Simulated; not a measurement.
# The cost of calculations on C3H7F

C3H7F has 11 atoms, and is taken here as neutral and with spin multiplicity 1. A run at the CCSD(T)/def2-TZVPP level (222 basis functions) finished in 47 s, on 4 threads of an Intel Xeon Platinum 8259CL (Cascade Lake). Every run below took under a minute.

Neighbour distances: C–C 1.33 to 1.49 Å, F–H 0.94 Å, C–H 1.08 to 1.09 Å. No bond of normal length joins HF and C3H6, which come within 2.13 Å. The geometry need not be a minimum. Single points, run with an electronic-structure code. Each run used 4 threads of an Intel Xeon Platinum 8259CL (Cascade Lake).

| Method | Basis | Energy (hartree) | Correlation energy (hartree) | HOMO–LUMO gap (eV) | Wall time | Notes |
| --- | --- | --- | --- | --- | --- | --- |
| BLYP-D4 | def2-TZVPP (222 functions) | −218.38656 | – | – | 1.8 s |  |
| PBE-D4 | def2-TZVPP (222 functions) | −218.18787 | – | – | 1.9 s |  |
| B97M-V | def2-TZVPP (222 functions) | −218.41187 | – | – | 5.5 s |  |
| r²SCAN-D4 | def2-TZVPP (222 functions) | −218.32942 | – | – | 2.5 s |  |
| HF | STO-3G (27 functions) | −214.22990 | – | – | 0.15 s |  |
| B3LYP-D4 | def2-TZVPP (222 functions) | −218.46949 | – | – | 1.6 s |  |
| PBE0-D4 | def2-TZVPP (222 functions) | −218.20655 | – | 7.85 | 1.9 s |  |
| ωB97M-V | def2-TZVPP (222 functions) | −218.34837 | – | – | 5.0 s |  |
| B2PLYP | def2-TZVPP (222 functions) | −218.28090 | – | – | 3.5 s | 4 frozen orbitals |
| MP2 | def2-QZVPP (438 functions) | −218.04094 | −0.84184 | – | 16 s | 4 frozen orbitals |
| RPA@PBE | def2-TZVPP (222 functions) | −218.42299 | −1.27192 | – | 3.6 s | 4 frozen orbitals |
| CCSD(T) | def2-TZVPP (222 functions) | −218.03713 | −0.84822 | – | 47 s | 4 frozen orbitals |

On like hardware and at like settings, B2PLYP/def2-TZVPP took about 1.9 times as long as PBE-D4/def2-TZVPP, RPA@PBE/def2-TZVPP about 2.0 times and CCSD(T)/def2-TZVPP about 25 times. No ratio to PBE-D4/def2-TZVPP is drawn for MP2/def2-QZVPP, since the runs differ in settings.

The CCSD(T)/def2-TZVPP run was launched with `dft run in.yaml --threads 4 --pin off --events-out ev --progress --plain --max-ram 9574MiB`.

Times are wall-clock times, each measured once on a host shared with other jobs, which makes it rough. The times of the program are those of a development build of December 2026. Unless noted, its times include a search for a lower state from other starts. Results belong to these settings; their convergence is not shown here.
